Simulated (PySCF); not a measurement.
# C5HF2NSe at 2 levels of theory: results, times and hardware

C5HF2NSe (SMILES N#Cc1c(F)c[se]c1F) has 10 atoms, and is taken here as neutral and with spin multiplicity 1. An NMR calculation at the PBE0/pcSseg-1 level (182 basis functions) finished in 33 s in PySCF, on 1 thread of an Arm Neoverse V1. Every run below took under a minute.

Neighbour distances include: C–Se 1.86 Å, C–F 1.33 Å, C–N 1.14 Å, C–C 1.35 to 1.43 Å. NMR calculations, run with PySCF 2.14.0 (with in-house routines). Settings: pcSseg-1 (182 functions); density fitting. Hardware for each run: 1 thread of an Arm Neoverse V1.
- revPBE: 34 s; mean C shielding 52.9 ppm, mean H shielding 25.59 ppm, HOMO–LUMO gap 3.84 eV
- PBE0 (also field gradients and fields on a grid): 33 s; mean C shielding 52.6 ppm, mean H shielding 25.24 ppm, HOMO–LUMO gap 5.76 eV

No cost ratio is given, since the runs differ in settings.

Times are wall-clock times, each measured once on a host shared with other jobs, which makes it rough. Results belong to these settings; their convergence is not shown here.
